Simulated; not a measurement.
# What r²SCAN and MP2 cost for C2BFLi

C2BFLi (SMILES [Li][C]#C[B]F) has 5 atoms, and is taken here as neutral and with spin multiplicity 2. A run at the MP2/def2-TZVPP level (143 basis functions) finished in 8.4 s, on 1 thread of an Arm Neoverse V1. Every run below took under ten seconds.

Neighbour distances: B–F 1.32 Å, C–C 1.25 Å, B–C 1.48 Å, Li–C 1.92 Å. Single points, run with an electronic-structure code. Settings: unrestricted. Hardware for each run: 1 thread of an Arm Neoverse V1.
- PBE0 (def2-TZVPD, 168 functions; also forces): 9.3 s; energy −208.19282 hartree, dipole 8.87 D
- MP2 (def2-TZVPP, 143 functions; 4 frozen orbitals): 8.4 s; energy −207.98457 hartree, correlation energy −0.63810 hartree
- CCSD(T) (def2-SVP, 65 functions; 4 frozen orbitals): 9.3 s; energy −207.62262 hartree, correlation energy −0.52295 hartree

No ratio to PBE0/def2-TZVPD is drawn for MP2/def2-TZVPP or CCSD(T)/def2-SVP, since the runs differ in settings.

Another geometry was used too. Neighbour distances: B–F 1.32 Å, C–C 1.24 Å, B–C 1.45 Å, Li–C 1.85 Å. Single point, run with an electronic-structure code. Settings: def2-SVP (65 functions); unrestricted; no search from other starts. r²SCAN-D4 took 3.9 s on 1 thread of an Arm Neoverse V1. Result: energy −208.08938 hartree.

The MP2/def2-TZVPP run was launched with `dft run input.yaml --threads 1 --pin off --max-ram 2610MiB --events-out events.jsonl --progress --plain --runs-dir runs`.

Times are wall-clock times, each measured once on a shared host, where other jobs can slow it. The program was a development build of December 2026, and later builds may differ in speed. Unless noted, its times include a search for a lower state from other starts. The results hold for the settings shown, and need not be converged.
